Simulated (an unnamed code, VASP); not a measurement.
# Timings for LiHO: PBE, HSE06 and more

The system is a crystal of composition LiHO. A run at the HSE06 level (6 atoms, 6×6×4 k mesh) finished in 85 min in VASP, with 1 MPI rank on an Intel Xeon.

Starting cell: 6 atoms, space group Aem2, edges of 4.556, 3.561 and 3.561 Å, angles of 90.2°, 90° and 90°, 9.63 Å³ per atom. Relaxations of cell and atoms, run with the unnamed code. Settings: a 6×6×6 k mesh; no spin polarisation.
- PBE-D3(BJ) (plane waves to 420 eV with PAW): relaxed volume 8.42 Å³/atom, gap 4.36 eV
- r²SCAN-D3(BJ) (plane waves to 500 eV with PAW): relaxed volume 8.33 Å³/atom, gap 5.04 eV

Another cell: 6 atoms, space group P2_1/m, edges of 3.570, 3.567 and 4.594 Å, angles of 90°, 92.9° and 90°, 9.74 Å³ per atom. Single points with forces and stress, run with VASP 6.6.1. Settings: no spin polarisation. Hardware for each run: 1 MPI rank on an Intel Xeon.
- PBE (plane waves to 750 eV with PAW (H, Li_sv, O); 6×6×6 mesh): 67 s; gap 3.97 eV, pressure −0.1 GPa, largest force 0.113 eV/Å
- HSE06 (plane waves to 650 eV with PAW (H, Li_sv, O); 6×6×4 mesh; also fields on a grid): 85 min; gap 5.69 eV, pressure −2.3 GPa, largest force 0.424 eV/Å

No ratio is drawn from the two times, since the runs differ in settings. The time of HSE06 includes a first step with PBE, which took 53 s.

Each step of the HSE06 run was launched with `mpirun -np 1 vasp_std > vasp.out`.

Times are wall-clock times, each measured once on a shared host, where other jobs can slow it. The unnamed code was a development build of December 2026. Gaps are read on the k mesh, which can miss the band edges. Results belong to these settings; their convergence is not shown here.
